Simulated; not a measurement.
# The cost of calculations on B2Cl

B2Cl has 3 atoms, and is taken here as neutral and with spin multiplicity 2. A run at the CCSD(T)/cc-pVDZ level (46 basis functions) finished in 2.2 s, on 1 thread of an AMD EPYC. Every run below took under a minute.

Neighbour distances: B–Cl 1.68 Å, B–B 1.52 Å. Single points, run with an electronic-structure code.

| Method | Basis | Energy (hartree) | Correlation energy (hartree) | Wall time | Hardware | Notes |
| --- | --- | --- | --- | --- | --- | --- |
| PBE | cc-pVTZ (94 functions) | −509.49252 | – | 4.9 s | 1 × NVIDIA H100 + 2 threads, AMD EPYC 7R13 (Zen 3) | unrestricted |
| r²SCAN | cc-pVTZ (94 functions) | −509.70699 | – | 4.4 s | 1 × NVIDIA H100 + 2 threads, AMD EPYC 7R13 (Zen 3) | unrestricted |
| HF | cc-pVTZ (94 functions) | −508.76653 | – | 7.0 s | 1 thread, AMD EPYC 7R13 (Zen 3) | unrestricted |
| B3LYP | cc-pVTZ (94 functions) | −509.78127 | – | 5.5 s | 1 × NVIDIA H100 + 2 threads, AMD EPYC 7R13 (Zen 3) | unrestricted |
| PBE0 | cc-pVTZ (94 functions) | −509.53942 | – | 3.5 s | 1 × NVIDIA H100 + 2 threads, AMD EPYC 7R13 (Zen 3) | unrestricted |
| ωB97M-V | cc-pVTZ (94 functions) | −509.70588 | – | 6.5 s | 1 × NVIDIA H100 + 2 threads, AMD EPYC 7R13 (Zen 3) | unrestricted |
| B2PLYP | cc-pVTZ (94 functions) | −509.57670 | – | 3.0 s | 1 × NVIDIA H100 + 2 threads, AMD EPYC 7R13 (Zen 3) | 7 frozen orbitals; unrestricted |
| MP2 | cc-pVDZ (46 functions) | −508.95150 | −0.25613 | 0.65 s | 1 thread, AMD EPYC | no frozen orbitals; restricted open-shell; no search from other starts |
| RPA@PBE | cc-pVTZ (94 functions) | −509.30702 | −0.56802 | 10 s | 1 × NVIDIA H100 + 2 threads, AMD EPYC 7R13 (Zen 3) | 7 frozen orbitals; unrestricted |
| CCSD(T) | cc-pVDZ (46 functions) | −508.99325 | −0.29520 | 2.2 s | 1 thread, AMD EPYC | 7 frozen orbitals; unrestricted; no search from other starts |

No ratio to PBE/cc-pVTZ is drawn for the higher levels, because of different hardware or settings or searches for a lower state. ⟨S²⟩ of the unrestricted determinant reaches 1.76, against 0.75 for a pure spin state.

The CCSD(T)/cc-pVDZ run was launched with `dft run in.yaml --threads 1 --pin off --events-out ev --progress --plain --max-ram 2393MiB`.

Each time is the wall time of a single run on a shared host, where other jobs can slow it. Other jobs may have used the GPU too. The program was a development build of December 2026, and later builds may differ in speed. Unless noted, its times include a search for a lower state from other starts. The results hold for the settings shown, and need not be converged.
